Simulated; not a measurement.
# Timings for Ru3O5: PBE, MP2 and more

Ru3O5 has 8 atoms, and is taken here as neutral and with spin multiplicity 3, which need not be its ground state. A run at the MP2/def2-TZVP level (275 basis functions) took 45 s, on 4 threads of an Arm Neoverse V2, building on an earlier run. Every run below took under five minutes.

Neighbour distances: Ru–Ru 2.49 to 2.87 Å, Ru–O 1.62 to 1.89 Å. Single points, run with an electronic-structure code. Settings: def2-TZVP (275 functions); unrestricted; no search from other starts; core potential; started from an earlier run. Each run used 4 threads of an Arm Neoverse V2.
- PBE-D4: 11 s; energy −660.86911 hartree
- r²SCAN-D4: 23 s; energy −661.05478 hartree
- HSE06-D4: 27 s; energy −660.57496 hartree
- PBE0-D4: 72 s; energy −660.59037 hartree
- MP2 (5 frozen orbitals): 45 s; energy −659.35419 hartree, correlation energy −2.77564 hartree

No ratio to PBE-D4 is drawn for the higher levels, because of a start from an earlier run. ⟨S²⟩ of the unrestricted determinant reaches 4.03, against 2.00 for a pure spin state.

The MP2 run was launched with `dft run in.yaml --threads 4 --pin off --events-out ev --progress --plain --max-ram 4787MiB`.

Each time is the wall time of a single run on a host shared with other jobs, which makes it rough. The times of the program are those of a development build of December 2026. Results belong to these settings; their convergence is not shown here.
